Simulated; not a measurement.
How long does PBE0 take for AlPH4OF2?

AlPH4OF2 has 9 atoms, and is taken here as neutral and with spin multiplicity 1. A geometry optimisation at the PBE0-D4/def2-SVP level (98 basis functions) took 23 s, on 2 threads of an Intel Xeon Platinum 8488C (Sapphire Rapids). Every run below took under a minute.

Neighbour distances at the start: Al–F 1.65 to 1.68 Å, Al–O 1.68 Å, P–H 1.43 Å, O–H 0.96 Å. No bond of normal length joins AlHOF2 and PH3, which come within 2.13 Å. Geometry optimisation, computed with an electronic-structure code. Settings: def2-SVP (98 functions). PBE0-D4 took 23 s on 2 threads of an Intel Xeon Platinum 8488C (Sapphire Rapids). Result: energy −860.37294 hartree, dipole 2.31 D.

Neighbour distances at the start: Al–F 1.66 to 1.67 Å, Al–O 1.76 Å, P–H 1.43 to 1.45 Å, O–H 0.98 Å. No bond of normal length joins AlHOF2 and PH3, which come within 2.22 Å. Geometry optimisation, run with an electronic-structure code. Settings: 6-31G* (91 functions). revPBE-D4 took 31 s on 2 threads of an Arm Neoverse V1. Result: energy −861.03158 hartree, dipole 1.77 D.

The PBE0-D4/def2-SVP run was launched with:
    dft run input.yaml --threads 2 --pin off --max-ram 3072MiB --backend cpu --events-out ev --progress --plain --runs-dir out

Times are wall-clock times, each measured once on a host shared with other jobs, which makes it rough. The times of the program are those of a development build of December 2026. Unless noted, its times include a search for a lower state from other starts. Results belong to these settings; their convergence is not shown here.
